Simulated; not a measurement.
The cost of calculations on C3H6AlF

C3H6AlF (SMILES [CH3][Al]1[CH2][CH]1F) has 11 atoms, and is taken here as neutral and with spin multiplicity 1. A run at the CCSD(T)/def2-TZVPP level (250 basis functions) took 1.9 min, on 4 threads of an Arm Neoverse V2. Every run below took under five minutes.

Neighbour distances: Al–C 1.92 to 1.94 Å, C–F 1.39 Å, C–C 1.54 Å, C–H 1.09 to 1.10 Å. Single points, run with an electronic-structure code. Each one ran with 4 threads of an Arm Neoverse V2.

Method     Basis                       Energy (hartree)  Correlation energy (hartree)  HOMO–LUMO gap (eV)  Dipole (D)  Wall time  Notes
LDA        def2-TZVPP (250 functions)  −457.43721        –                             2.89                –           1.1 s
BLYP-D4    def2-TZVPP (250 functions)  −460.18208        –                             2.99                –           1.7 s
B97M-V     def2-TZVPP (250 functions)  −460.14296        –                             3.42                –           6.5 s
r²SCAN-D4  def2-TZVPP (250 functions)  −460.09355        –                             3.51                3.36        3.9 s      also forces
HSE06-D4   def2-TZVPP (250 functions)  −459.86598        –                             4.19                –           2.6 s
LC-ωPBE    def2-TZVPP (250 functions)  −460.01847        –                             9.66                –           2.2 s
PBE0-D4    def2-TZVPP (250 functions)  −459.88353        –                             4.96                –           2.3 s
PBE-QIDH   def2-TZVPP (250 functions)  −459.75621        –                             –                   –           4.5 s      9 frozen orbitals
MP2        def2-QZVPP (478 functions)  −459.38833        −0.90051                      –                   –           17 s       9 frozen orbitals
RPA@PBE    def2-TZVPP (250 functions)  −459.78371        −1.36892                      –                   –           5.5 s      9 frozen orbitals
CCSD(T)    def2-TZVPP (250 functions)  −459.37983        −0.90889                      –                   –           1.9 min    9 frozen orbitals

At the same numerical settings on the same kind of machine, PBE-QIDH/def2-TZVPP took about 4.1 times as long as LDA/def2-TZVPP, RPA@PBE/def2-TZVPP about 5.0 times and CCSD(T)/def2-TZVPP about 100 times. No ratio to LDA/def2-TZVPP is drawn for r²SCAN-D4/def2-TZVPP or MP2/def2-QZVPP, since the runs differ in settings.

The CCSD(T)/def2-TZVPP run was launched with:
    dft run in.yaml --threads 4 --pin off --events-out ev --progress --plain --max-ram 10444MiB

Times are wall-clock times, each measured once on a host shared with other jobs, which makes it rough. The program was a development build of December 2026, and later builds may differ in speed. Unless noted, its times include a search for a lower state from other starts. The results hold for the settings shown, and need not be converged.
